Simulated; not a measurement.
# C15H12 at 6 levels of theory: results, times and hardware

C15H12 (SMILES Cc1cccc2cc3ccccc3cc12) has 27 atoms, and is taken here as neutral and with spin multiplicity 1. A run at the MP2/def2-SVP level (270 basis functions) finished in 75 s, on 4 threads of an Intel Xeon at 2.5 GHz, building on an earlier run. Every run below took under five minutes.

Neighbour distances: C–C 1.38 to 1.51 Å, C–H 1.10 to 1.11 Å. Single points, computed with an electronic-structure code. Settings: no search from other starts. Hardware for each run: 4 threads of an Intel Xeon at 2.5 GHz.

| Method | Basis | Energy (hartree) | Correlation energy (hartree) | HOMO–LUMO gap (eV) | Dipole (D) | Wall time | Notes |
| --- | --- | --- | --- | --- | --- | --- | --- |
| PBE-D4 | def2-TZVP (537 functions) | −578.32687 | – | 2.27 | – | 39 s | started from an earlier run |
| r²SCAN-D4 | def2-TZVP (537 functions) | −578.71896 | – | 2.45 | 0.38 | 72 s | started from an earlier run; also forces |
| HF | 6-31G (159 functions) | −574.82151 | – | 8.40 | – | 12 s |  |
| B3LYP-D4 | 6-31G (159 functions) | −578.77415 | – | 3.55 | – | 17 s |  |
| PBE0-D4 | def2-TZVP (537 functions) | −578.37576 | – | 3.74 | 0.36 | 2.0 min | started from an earlier run; also forces |
| MP2 | def2-SVP (270 functions) | −576.56470 | −1.95924 | – | – | 75 s | 15 frozen orbitals; started from an earlier run |

At the same numerical settings on the same kind of machine, B3LYP-D4/6-31G took about 1.4 times as long as HF/6-31G. No ratio to HF/6-31G is drawn for PBE0-D4/def2-TZVP or MP2/def2-SVP, since the runs differ in settings.

The MP2/def2-SVP run was launched with `dft run in.yaml --threads 4 --pin off --events-out ev --progress --plain --max-ram 6963MiB`.

Times are wall-clock times, each measured once on a shared host, where other jobs can slow it. The times of the program are those of a development build of December 2026. The results hold for the settings shown, and need not be converged.
